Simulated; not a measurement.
The cost of calculations on C3H2NaO

C3H2NaO (SMILES [CH]=C=C[O][Na]) has 7 atoms, and is taken here as neutral and with spin multiplicity 2. A run at the r²SCAN-D4/def2-SVP level (81 basis functions) needed 4.8 s, on 2 threads of an Intel Xeon at 2.5 GHz (Skylake/Cascade Lake). Every run below took under ten seconds.

Neighbour distances: Na–O 1.96 Å, C–O 1.27 Å, C–C 1.21 to 1.39 Å, C–H 1.05 to 1.10 Å. Single points, run with an electronic-structure code. Settings: unrestricted. Each run used 2 threads of an Intel Xeon at 2.5 GHz (Skylake/Cascade Lake).

Method     Basis                    Energy (hartree)  Wall time  Notes
r²SCAN-D4  def2-SVP (81 functions)  −352.61397        4.8 s      no search from other starts
HF         STO-3G (31 functions)    −346.94677        0.48 s

No cost ratio is given, since the runs differ in settings. ⟨S²⟩ of the unrestricted determinant reaches 1.01, against 0.75 for a pure spin state.

The r²SCAN-D4/def2-SVP run was launched with:
    dft run input.yaml --threads 2 --pin off --max-ram 4350MiB --events-out events.jsonl --progress --plain --runs-dir runs

Each time is the wall time of a single run on a shared host, where other jobs can slow it. The program was a development build of December 2026, and later builds may differ in speed. Unless noted, its times include a search for a lower state from other starts. Results belong to these settings; their convergence is not shown here.
